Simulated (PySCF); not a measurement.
# Timings for C2H7N3Si: CAM-B3LYP and PBE0

C2H7N3Si (SMILES CN[SiH](N)C#N) has 13 atoms, and is taken here as neutral and with spin multiplicity 1. An NMR calculation at the PBE0/pcSseg-1 level (144 basis functions) needed 18 s in PySCF, on 1 thread of an Intel Xeon Platinum 8488C (Sapphire Rapids). Every run below took under five minutes.

Neighbour distances include: Si–N 1.71 Å, Si–C 1.88 Å, C–N 1.16 to 1.44 Å, Si–H 1.49 Å. NMR calculations, computed with PySCF 2.14.0 (with in-house routines). Settings: density fitting. Each one ran with 1 thread of an Intel Xeon Platinum 8488C (Sapphire Rapids).
- CAM-B3LYP (pcSseg-2, 321 functions): 69 s; mean C shielding 101.2 ppm, mean H shielding 29.19 ppm, HOMO–LUMO gap 9.43 eV
- PBE0 (pcSseg-1, 144 functions; also field gradients and fields on a grid): 18 s; mean C shielding 105.6 ppm, mean H shielding 29.20 ppm, HOMO–LUMO gap 7.22 eV

No ratio is drawn from the two times, since the runs differ in settings.

Each time is the wall time of a single run on a host shared with other jobs, which makes it rough. The results hold for the settings shown, and need not be converged.
